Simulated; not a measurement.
Timings for C2H3LiMgO: HF and r²SCAN

C2H3LiMgO has 8 atoms, and is taken here as neutral and with spin multiplicity 1. A run at the r²SCAN-D4/def2-SVP level (84 basis functions) needed 1.7 s, on 2 threads of an Arm Neoverse V1. Every run below took under ten seconds.

Neighbour distances include: Mg–O 1.84 Å, Li–Mg 2.42 Å, C–O 1.32 Å, C–C 1.33 Å. Single points, run with an electronic-structure code. Hardware for each run: 2 threads of an Arm Neoverse V1.

Method     Basis                    Energy (hartree)  Wall time  Notes
r²SCAN-D4  def2-SVP (84 functions)  −360.54313        1.7 s      no search from other starts
HF         STO-3G (32 functions)    −354.83805        0.12 s

No cost ratio is given, since the runs differ in settings.

The r²SCAN-D4/def2-SVP run was launched with:
    dft run input.yaml --threads 2 --pin off --max-ram 4350MiB --events-out events.jsonl --progress --plain --runs-dir runs

Each time is the wall time of a single run on a shared host, where other jobs can slow it. The program was a development build of December 2026, and later builds may differ in speed. Unless noted, its times include a search for a lower state from other starts. Results belong to these settings; their convergence is not shown here.
